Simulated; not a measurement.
# C2H6Sn2: results and run times by method

C2H6Sn2 (SMILES [SnH2]=[Sn]1[CH2][CH2]1) has 10 atoms, and is taken here as neutral and with spin multiplicity 1. A run at the r²SCAN-D4/def2-SVP level (110 basis functions) needed 2.1 s, on 2 threads of an Intel Xeon at 2.7 GHz. Every run below took under ten seconds.

Neighbour distances include: Sn–Sn 2.74 Å, Sn–C 2.28 Å, C–C 1.45 Å, Sn–H 1.78 to 1.79 Å. Single points, computed with an electronic-structure code. Hardware for each run: 2 threads of an Intel Xeon at 2.7 GHz.
- r²SCAN-D4 (def2-SVP, 110 functions; no search from other starts; core potential): 2.1 s; energy −508.40229 hartree
- HF (STO-3G, 70 functions): 1.2 s; energy −12004.76412 hartree

No ratio is drawn from the two times, since the runs differ in settings.

The r²SCAN-D4/def2-SVP run was launched with `dft run input.yaml --threads 2 --pin off --max-ram 4350MiB --events-out events.jsonl --progress --plain --runs-dir runs`.

Times are wall-clock times, each measured once on a shared host, where other jobs can slow it. The times of the program are those of a development build of December 2026. Unless noted, its times include a search for a lower state from other starts. The results hold for the settings shown, and need not be converged.
